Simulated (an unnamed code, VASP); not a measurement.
# K3LuF6: PBEsol and r²SCAN

The system is a crystal of composition K3LuF6. A relaxation of cell and atoms at the r²SCAN+rVV10 level (10 atoms, 6×6×6 k mesh) needed 1.8 min in the unnamed code, on 4 threads of an Arm Neoverse V2.

Starting cell: 10 atoms, space group I4/mmm, edges of 6.652 Å, angles of 117.5°, 117.5° and 94.5°, 21.54 Å³ per atom. Relaxation of cell and atoms, computed with the unnamed code. Settings: plane waves to 500 eV with PAW; a 6×6×6 k mesh; no spin polarisation. r²SCAN+rVV10 took 1.8 min on 4 threads of an Arm Neoverse V2. Result: relaxed volume 20.93 Å³/atom, gap 4.55 eV.

The cell is the same as at the start above. Single point with forces, stress and fields on a grid, run with VASP 6.6.1. Settings: plane waves to 600 eV with PAW (F, K_sv, Lu); a 4×4×4 k mesh; no spin polarisation; PBEsol with 1 MPI rank on an Intel Xeon. Result: gap 4.19 eV, pressure 0.2 GPa, largest force 0.092 eV/Å.

The r²SCAN+rVV10 run was launched with `dft run input.yaml --threads 4 --pin off --max-ram 4608MiB --backend cpu --events-out ev --progress --plain --runs-dir out`.

Times are wall-clock times, each measured once on a host shared with other jobs, which makes it rough. The unnamed code was a development build of December 2026, and later builds may differ in speed. Gaps are read on the k mesh, which can miss the band edges. The results hold for the settings shown, and need not be converged.
